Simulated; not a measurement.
# The cost of calculations on CuHO

CuHO has 3 atoms, and is taken here with a charge of −1 and with spin multiplicity 2. A run at the RPA@PBE/def2-TZVPP level (109 basis functions) took 19 s, on 1 thread of an Intel Xeon Platinum 8375C (Ice Lake). Every run below took under a minute.

Neighbour distances: Cu–O 1.83 Å, O–H 0.97 Å. Single points, computed with an electronic-structure code. Settings: def2-TZVPP (109 functions); unrestricted. Each one ran with 1 thread of an Intel Xeon Platinum 8375C (Ice Lake).

| Method | Energy (hartree) | Correlation energy (hartree) | Wall time | Notes |
| --- | --- | --- | --- | --- |
| PBE | −1716.07954 | – | 7.8 s |  |
| SVWN5 | −1713.11373 | – | 3.9 s |  |
| r²SCAN | −1716.34748 | – | 9.3 s |  |
| HF | −1714.40879 | – | 16 s |  |
| B3LYP | −1716.44930 | – | 2.9 s |  |
| PBE0-D4 | −1716.06609 | – | 3.3 s |  |
| ωB97M-V | −1716.27421 | – | 11 s |  |
| B2PLYP | −1716.17406 | – | 9.6 s | 6 frozen orbitals |
| MP2 | −1715.41796 | −1.00915 | 20 s | 6 frozen orbitals |
| RPA@PBE | −1715.77309 | −1.44417 | 19 s | 6 frozen orbitals |

No ratio to PBE is drawn for the higher levels, because of searches for a lower state.

The RPA@PBE run was launched with `dft run job.yaml --threads 1 --pin off --max-ram 3480MiB --events-out events.jsonl --progress --plain --runs-dir runs`.

Each time is the wall time of a single run on a host shared with other jobs, which makes it rough. The times of the program are those of a development build of December 2026. Unless noted, its times include a search for a lower state from other starts. Results belong to these settings; their convergence is not shown here.
